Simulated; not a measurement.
# The cost of calculations on CaPb2S3

The system is a crystal of composition CaPb2S3. A run at the r²SCAN level (6 atoms, 8×8×8 k mesh) finished in 23 s, on 2 threads of an Arm Neoverse V1. Every run below took under a minute.

Cell: 6 atoms, space group I4/mmm, edges of 9.325 Å, angles of 154.2°, 154.2° and 36.9°, 25.63 Å³ per atom. Single points with forces, stress and bands on a path, run with an electronic-structure code. Settings: an 8×8×8 k mesh; no spin polarisation. Each one ran with 2 threads of an Arm Neoverse V1.

| Method | Basis | Gap (eV) | Pressure (GPa) | Largest force (eV/Å) | Wall time |
| --- | --- | --- | --- | --- | --- |
| PBE | PAW, 420 eV | 1.10 | 0.8 | 0.009 | 11 s |
| r²SCAN | PAW, 500 eV | 1.37 | 0.0 | 0.002 | 23 s |

No ratio is drawn from the two times, since the runs differ in settings.

The r²SCAN run was launched with `dft run input.yaml --threads 2 --pin off --max-ram 3686MiB --backend cpu --events-out ev --progress --plain --runs-dir out`.

Times are wall-clock times, each measured once on a host shared with other jobs, which makes it rough. The program was a development build of December 2026, and later builds may differ in speed. Gaps are read on the k mesh, which can miss the band edges. The results hold for the settings shown, and need not be converged.
